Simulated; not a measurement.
# GaSbH4O: results and run times by method

GaSbH4O (SMILES [GaH2][O][SbH2]) has 7 atoms, and is taken here as neutral and with spin multiplicity 1. A run at the CCSD(T)/def2-TZVPP level (185 basis functions) needed 77 s, on 2 threads of an Intel Xeon Platinum 8375C (Ice Lake).

Neighbour distances: Sb–O 1.95 Å, Ga–O 1.79 Å, Sb–H 1.72 to 1.73 Å, Ga–H 1.56 to 1.57 Å. Single points, computed with an electronic-structure code. Settings: core potential. Each one ran with 2 threads of an Intel Xeon Platinum 8375C (Ice Lake).

| Method | Basis | Energy (hartree) | Correlation energy (hartree) | HOMO–LUMO gap (eV) | Dipole (D) | Wall time | Notes |
| --- | --- | --- | --- | --- | --- | --- | --- |
| BLYP-D4 | def2-TZVPP (185 functions) | −2242.79304 | – | 4.06 | – | 2.0 s |  |
| RPBE-D3(BJ) | def2-TZVPP (185 functions) | −2242.78465 | – | – | – | 2.0 s |  |
| B97M-V | def2-TZVPP (185 functions) | −2242.39038 | – | 4.41 | – | 7.0 s |  |
| r²SCAN-D4 | def2-TZVPP (185 functions) | −2242.82190 | – | 4.64 | 0.68 | 4.2 s | also forces |
| HSE06-D4 | def2-TZVPP (185 functions) | −2242.43883 | – | 5.21 | – | 3.6 s |  |
| PBE0-D4 | def2-TZVPP (185 functions) | −2242.44530 | – | 5.97 | – | 3.8 s |  |
| r²SCAN0-D4 | def2-TZVPP (185 functions) | −2242.74924 | – | 6.32 | – | 4.8 s |  |
| B2PLYP | def2-TZVPP (185 functions) | −2242.15075 | – | – | – | 6.0 s | 14 frozen orbitals |
| MP2 | def2-QZVPP (348 functions) | −2241.12120 | −1.33230 | – | – | 17 s | 14 frozen orbitals |
| RPA@PBE | def2-TZVPP (185 functions) | −2240.92324 | −1.25179 | – | – | 6.5 s | 14 frozen orbitals |
| CCSD(T) | def2-TZVPP (185 functions) | −2240.60131 | −0.86015 | – | – | 77 s | 14 frozen orbitals |

At the same numerical settings on the same kind of machine, B2PLYP/def2-TZVPP took about 3.0 times as long as BLYP-D4/def2-TZVPP, RPA@PBE/def2-TZVPP about 3.2 times and CCSD(T)/def2-TZVPP about 38 times. No ratio to BLYP-D4/def2-TZVPP is drawn for r²SCAN-D4/def2-TZVPP or MP2/def2-QZVPP, since the runs differ in settings.

The CCSD(T)/def2-TZVPP run was launched with `dft run in.yaml --threads 2 --pin off --events-out ev --progress --plain --max-ram 4352MiB`.

Each time is the wall time of a single run on a host shared with other jobs, which makes it rough. The times of the program are those of a development build of December 2026. Unless noted, its times include a search for a lower state from other starts. Results belong to these settings; their convergence is not shown here.
